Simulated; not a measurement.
# CH3BClFO: results and run times by method

CH3BClFO (SMILES OB(Cl)CF) has 8 atoms, and is taken here as neutral and with spin multiplicity 1. A run at the CCSD(T)/def2-TZVPP level (208 basis functions) needed 1.9 min, on 2 threads of an Arm Neoverse V2. Every run below took under five minutes.

Neighbour distances include: B–Cl 1.75 Å, C–F 1.38 Å, B–O 1.35 Å, B–C 1.58 Å. Single points, computed with an electronic-structure code. Hardware for each run: 2 threads of an Arm Neoverse V2.

| Method | Basis | Energy (hartree) | Correlation energy (hartree) | HOMO–LUMO gap (eV) | Dipole (D) | Wall time | Notes |
| --- | --- | --- | --- | --- | --- | --- | --- |
| BLYP-D4 | def2-TZVPP (208 functions) | −700.19341 | – | 6.16 | – | 2.2 s |  |
| revPBE-D4 | def2-TZVPP (208 functions) | −700.08793 | – | 6.15 | – | 2.0 s |  |
| B97M-V | def2-TZVPP (208 functions) | −700.06993 | – | 7.02 | – | 10 s |  |
| r²SCAN-D4 | def2-TZVPP (208 functions) | −700.08884 | – | 6.81 | 3.42 | 5.5 s | also forces |
| HSE06-D4 | def2-TZVPP (208 functions) | −699.81212 | – | 7.84 | – | 3.3 s |  |
| PBE0-D4 | def2-TZVPP (208 functions) | −699.83140 | – | 8.63 | – | 3.0 s |  |
| r²SCAN0-D4 | def2-TZVPP (208 functions) | −700.05628 | – | 9.07 | – | 5.5 s |  |
| PBE-QIDH | def2-TZVPP (208 functions) | −699.71241 | – | – | – | 5.5 s | 9 frozen orbitals |
| MP2 | def2-QZVPP (388 functions) | −699.35345 | −1.02034 | – | – | 19 s | 9 frozen orbitals |
| RPA@PBE | def2-TZVPP (208 functions) | −699.73395 | −1.48015 | – | – | 6.0 s | 9 frozen orbitals |
| CCSD(T) | def2-TZVPP (208 functions) | −699.31718 | −1.00756 | – | – | 1.9 min | 9 frozen orbitals |

With matching settings and hardware, PBE-QIDH/def2-TZVPP took about 2.5 times as long as BLYP-D4/def2-TZVPP, RPA@PBE/def2-TZVPP about 2.7 times and CCSD(T)/def2-TZVPP about 52 times. No ratio to BLYP-D4/def2-TZVPP is drawn for r²SCAN-D4/def2-TZVPP or MP2/def2-QZVPP, since the runs differ in settings.

The CCSD(T)/def2-TZVPP run was launched with `dft run in.yaml --threads 2 --pin off --events-out ev --progress --plain --max-ram 4352MiB`.

Each time is the wall time of a single run on a shared host, where other jobs can slow it. The times of the program are those of a development build of December 2026. Unless noted, its times include a search for a lower state from other starts. The results hold for the settings shown, and need not be converged.
